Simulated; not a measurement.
BBr3 at 2 levels of theory: results, times and hardware

The system is a crystal of composition BBr3. A relaxation of cell and atoms at the r²SCAN level (4 atoms, 6×6×4 k mesh) needed 48 s, on 1 thread of an Arm Neoverse V2. Every run below took under a minute.

Starting cell: 4 atoms, space group P6/mmm, edges of 5.160, 5.160 and 5.445 Å, angles of 90°, 90° and 120°, 31.39 Å³ per atom. Relaxations of cell and atoms, computed with an electronic-structure code. Settings: a 6×6×4 k mesh; no spin polarisation.

Method  Basis        Relaxed volume (Å³/atom)  Gap (eV)  Wall time  Hardware
PBE     PAW, 420 eV  25.03                     none      9.5 s      1 thread, Intel Xeon 6975P-C (Granite Rapids)
r²SCAN  PAW, 500 eV  24.85                     none      48 s       1 thread, Arm Neoverse V2

No ratio is drawn from the two times, since the runs differ in hardware and settings.

The r²SCAN run was launched with:
    dft run input.yaml --threads 1 --pin off --max-ram 3072MiB --backend cpu --events-out ev --progress --plain --runs-dir out

Each time is the wall time of a single run on a shared host, where other jobs can slow it. The program was a development build of December 2026, and later builds may differ in speed. Results belong to these settings; their convergence is not shown here.
